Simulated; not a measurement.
# Timings for CH7BNP: PBEsol and B2GP-PLYP

CH7BNP has 11 atoms, and is taken here with a charge of −1 and with spin multiplicity 2. A run at the B2GP-PLYP/cc-pVDZ level (95 basis functions) needed 14 s, on 2 threads of an Arm Neoverse V2. Every run below took under a minute.

Neighbour distances include: B–P 1.94 Å, B–N 1.39 Å, B–C 1.57 Å, P–H 1.42 Å. Single points with forces, run with an electronic-structure code. Settings: unrestricted. Each one ran with 2 threads of an Arm Neoverse V2.
- PBEsol (STO-3G, 31 functions): 1.1 s; energy −456.22919 hartree
- B2GP-PLYP (cc-pVDZ, 95 functions; 8 frozen orbitals): 14 s; energy −462.87291 hartree

No ratio is drawn from the two times, since the runs differ in settings.

The B2GP-PLYP/cc-pVDZ run was launched with `dft run in.yaml --threads 2 --pin off --events-out ev --progress --plain --max-ram 4352MiB`.

Each time is the wall time of a single run on a host shared with other jobs, which makes it rough. The times of the program are those of a development build of December 2026. Unless noted, its times include a search for a lower state from other starts. The results hold for the settings shown, and need not be converged.
